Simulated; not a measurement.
# Timings for LiGeO3: MP2 and CCSD(T)

LiGeO3 has 5 atoms, and is taken here with a charge of −1 and with spin multiplicity 1. A run at the CCSD(T)/def2-SVPD level (119 basis functions) finished in 25 s, on 2 threads of an Arm Neoverse V2.

Neighbour distances: Ge–O 1.75 to 1.85 Å, Li–Ge 2.68 Å, O–O 1.47 Å, Li–O 1.77 Å. Single points, run with an electronic-structure code. Hardware for each run: 2 threads of an Arm Neoverse V2.
- MP2 (def2-TZVPPD, 196 functions; 12 frozen orbitals): 4.5 s; energy −2308.53688 hartree, correlation energy −1.02690 hartree
- CCSD(T) (def2-SVPD, 119 functions; 12 frozen orbitals): 25 s; energy −2307.85016 hartree, correlation energy −0.87612 hartree

No cost ratio is given, since the runs differ in settings.

The CCSD(T)/def2-SVPD run was launched with `dft run input.yaml --threads 2 --pin off --max-ram 4350MiB --events-out events.jsonl --progress --plain --runs-dir runs`.

Each time is the wall time of a single run on a host shared with other jobs, which makes it rough. The times of the program are those of a development build of December 2026. Unless noted, its times include a search for a lower state from other starts. The results hold for the settings shown, and need not be converged.
